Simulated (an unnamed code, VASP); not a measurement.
CaAl15N15 at 3 levels of theory: results, times and hardware

The system is a supercell of composition CaAl15N15 with a charge of +2 per cell. A run at the HSE06 level (31 atoms, 1×1×1 shifted k mesh) needed 14 s in the unnamed code, on one NVIDIA H100 GPU and 2 threads of an AMD EPYC 7R13 (Zen 3), building on an earlier run.

Cell: 31 atoms, edges of 6.260, 6.260 and 10.036 Å, angles of 90°, 90° and 120°, 10.99 Å³ per atom. Single points with forces, computed with the unnamed code. Settings: a 1×1×1 shifted k mesh; no spin polarisation. Each run used one NVIDIA H100 GPU and 2 threads of an AMD EPYC 7R13 (Zen 3).

Method  Basis        Gap (eV)  Largest force (eV/Å)  Wall time  Notes
PBE     PAW, 550 eV  2.60      0.015                 27 s
r²SCAN  PAW, 500 eV  2.99      0.195                 26 s
HSE06   PAW, 420 eV  3.76      0.198                 14 s       started from an earlier run; also populations and analysis of states

No ratio to PBE is drawn for r²SCAN or HSE06, since the runs differ in settings.

The cell is the same as above. Single points with forces and stress, computed with VASP 6.6.1. Settings: no spin polarisation. Each one ran with 1 MPI rank on an AMD EPYC (Zen 5).

Method  Basis                       k mesh         Largest force (eV/Å)  Notes
PBE     PAW (Al, Ca_sv, N), 520 eV  1×1×1          1.435
r²SCAN  PAW (Al, Ca_sv, N), 580 eV  1×1×1 shifted  0.264                 symmetry off; also fields on a grid
HSE06   PAW (Al, Ca_sv, N), 520 eV  1×1×1 shifted  0.193                 PRECFOCK = Fast; symmetry off

Each step of the HSE06 (VASP) run was launched with:
    mpirun -np 1 vasp_std > vasp.out

Times are wall-clock times, each measured once on a shared host, where other jobs can slow it. Other jobs may have used the GPU too. The unnamed code was a development build of December 2026, and later builds may differ in speed. Gaps lie between the cell's highest filled and lowest empty level on the k mesh. The 1×1×1 mesh is coarse, and a denser one would cost more. Results belong to these settings; their convergence is not shown here.
